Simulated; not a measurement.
C4H3F5 at 2 levels of theory: results, times and hardware

C4H3F5 (SMILES FC=C(CF)C(F)(F)F) has 12 atoms, and is taken here as neutral and with spin multiplicity 1. A run at the r²SCAN-D4/def2-SVP level (141 basis functions) needed 2.2 s, on 4 threads of an Arm Neoverse V1. Every run below took under ten seconds.

Neighbour distances: C–F 1.33 to 1.37 Å, C–C 1.33 to 1.51 Å, C–H 1.08 to 1.10 Å. Single points, run with an electronic-structure code. Each one ran with 4 threads of an Arm Neoverse V1.

Method     Basis                     Energy (hartree)  Wall time  Notes
r²SCAN-D4  def2-SVP (141 functions)  −652.62442        2.2 s      no search from other starts
HF         STO-3G (48 functions)     −641.52000        0.20 s

No cost ratio is given, since the runs differ in settings.

The r²SCAN-D4/def2-SVP run was launched with:
    dft run input.yaml --threads 4 --pin off --max-ram 7830MiB --events-out events.jsonl --progress --plain --runs-dir runs

Each time is the wall time of a single run on a host shared with other jobs, which makes it rough. The program was a development build of December 2026, and later builds may differ in speed. Unless noted, its times include a search for a lower state from other starts. Results belong to these settings; their convergence is not shown here.
